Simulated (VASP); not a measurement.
# LiAg2F6: results and run times by method

The system is a crystal of composition LiAg2F6. A run at the r²SCAN level (18 atoms, 6×6×4 k mesh) took 81 min in VASP, with 1 MPI rank on an Intel Xeon.

Cell: 18 atoms, space group P-42_1m, edges of 4.920, 4.920 and 10.232 Å, angles of 90°, 13.76 Å³ per atom. Single points with forces and stress, run with VASP 6.6.1. Settings: a 6×6×4 k mesh; no spin polarisation. Each run used 1 MPI rank on an Intel Xeon.
- LDA (plane waves to 750 eV with PAW (Ag, F, Li_sv); also fields on a grid): 21 min; no gap, pressure −9.5 GPa, largest force 0.551 eV/Å
- r²SCAN (plane waves to 830 eV with PAW (Ag, F, Li_sv)): 81 min; no gap, pressure −4.9 GPa, largest force 0.266 eV/Å

No ratio is drawn from the two times, since the runs differ in settings. The time of r²SCAN includes a first step with PBE, which took 26 min.

Each step of the r²SCAN run was launched with `mpirun -np 1 vasp_std > vasp.out`.

Each time is the wall time of a single run on a host shared with other jobs, which makes it rough. The results hold for the settings shown, and need not be converged.
